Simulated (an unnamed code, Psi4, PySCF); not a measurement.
# Al2H6: results and run times by method

Al2H6 has 8 atoms, and is taken here as neutral and with spin multiplicity 1. A run at the CCSD(T)/def2-TZVPP level (168 basis functions) finished in 6.5 s in the unnamed code, on 4 threads of an Arm Neoverse V1, building on an earlier run.

Neighbour distances: Al–Al 2.60 Å, Al–H 1.58 to 1.74 Å. Single points, computed with the unnamed code. Settings: no search from other starts; started from an earlier run. Hardware for each run: 4 threads of an Arm Neoverse V1.

| Method | Basis | Energy (hartree) | Correlation energy (hartree) | HOMO–LUMO gap (eV) | Wall time | Notes |
| --- | --- | --- | --- | --- | --- | --- |
| PBE-D4 | def2-TZVP (110 functions) | −488.16663 | – | 5.46 | 0.60 s |  |
| revPBE-D4 | def2-TZVP (110 functions) | −488.36231 | – | 5.55 | 0.60 s |  |
| B97M-V | def2-TZVP (110 functions) | −488.36275 | – | 6.05 | 2.4 s |  |
| r²SCAN-D4 | def2-TZVP (110 functions) | −488.40029 | – | 6.14 | 1.5 s |  |
| HF | def2-TZVP (110 functions) | −487.32788 | – | 13.51 | 0.30 s |  |
| BHLYP-D4 | def2-TZVP (110 functions) | −488.46666 | – | 9.56 | 0.75 s |  |
| r²SCANh-D4 | def2-TZVP (110 functions) | −488.39710 | – | 6.86 | 1.6 s |  |
| ωB97M-V | def2-TZVP (110 functions) | −488.39812 | – | 11.37 | 2.5 s |  |
| PBE-QIDH | def2-TZVP (110 functions) | −488.03866 | – | – | 1.1 s | 10 frozen orbitals |
| MP2 | def2-TZVP (110 functions) | −487.51110 | −0.18322 | – | 0.40 s | 10 frozen orbitals |
| RPA@PBE | def2-TZVP (110 functions) | −487.71447 | −0.42051 | – | 1.1 s | 10 frozen orbitals |
| CCSD(T) | def2-TZVPP (168 functions) | −487.58072 | −0.25180 | – | 6.5 s | 10 frozen orbitals |

No ratio to PBE-D4/def2-TZVP is drawn for the higher levels, because of different settings or a start from an earlier run.

Another geometry was used too. Neighbour distances: Al–Al 2.59 Å, Al–H 1.55 to 1.84 Å. Single points, run with Psi4 1.11.

| Method | Basis | Energy (hartree) | Correlation energy (hartree) | HOMO–LUMO gap (eV) | Dipole (D) | Hardware | Notes |
| --- | --- | --- | --- | --- | --- | --- | --- |
| SVWN5 | def2-SVPD (96 functions) | −486.09112 | – | 4.75 | 0.88 | 1 thread, Intel Xeon Platinum 8259CL (Cascade Lake) | also forces |
| r²SCAN | def2-SVPD (96 functions) | −488.21307 | – | 5.63 | 0.98 | 1 thread, Intel Xeon Platinum 8259CL (Cascade Lake) |  |
| B3LYP | def2-TZVP (110 functions) | −488.49889 | – | 6.69 | 0.95 | 1 thread, AMD EPYC 7B13 (Zen 3) | also forces |
| MP2 | 6-31G** (66 functions) | −487.41318 | −0.15472 | – | – | 1 thread, Intel Xeon Platinum 8259CL (Cascade Lake) | 10 frozen orbitals |
| MP3 | cc-pV(D+d)Z (76 functions) | −488.32403 | −0.26206 | – | – | 1 thread, Intel Xeon 6975P-C (Granite Rapids) | no frozen orbitals; DKH2; fitted SCF |
| CCSD(T) | cc-pCVDZ (84 functions) | −488.29677 | −0.21901 | – | – | 1 thread, Intel Xeon 6975P-C (Granite Rapids) | 10 frozen orbitals; sfX2C |

No ratio to SVWN5/def2-SVPD is drawn for the higher levels, since the runs differ in hardware or settings.

Neighbour distances: Al–Al 2.60 Å, Al–H 1.58 to 1.74 Å. Single points, computed with PySCF 2.14.0. Settings: def2-TZVPP (168 functions); density fitting. Each one ran with 2 threads of an Intel Xeon Platinum 8259CL (Cascade Lake).

| Method | Energy (hartree) | Correlation energy (hartree) | HOMO–LUMO gap (eV) | Notes |
| --- | --- | --- | --- | --- |
| PBE-D4 | −488.16779 | – | 5.45 |  |
| r²SCAN-D4 | −488.40193 | – | 6.12 |  |
| B3LYP-D4 | −488.52658 | – | 7.15 |  |
| B2PLYP | −488.21598 | – | – | 10 frozen orbitals |
| MP2 | −487.53013 | −0.20120 | – | 10 frozen orbitals |
| CCSD(T) | −487.58091 | −0.25198 | – | 10 frozen orbitals |

MP2 gives 80 % of the correlation energy of CCSD(T).

The CCSD(T)/def2-TZVPP (unnamed code) run was launched with `dft run in.yaml --threads 4 --pin off --events-out ev --progress --plain --max-ram 3916MiB`.

Times are wall-clock times, each measured once on a shared host, where other jobs can slow it. The times of the unnamed code are those of a development build of December 2026. The results hold for the settings shown, and need not be converged.
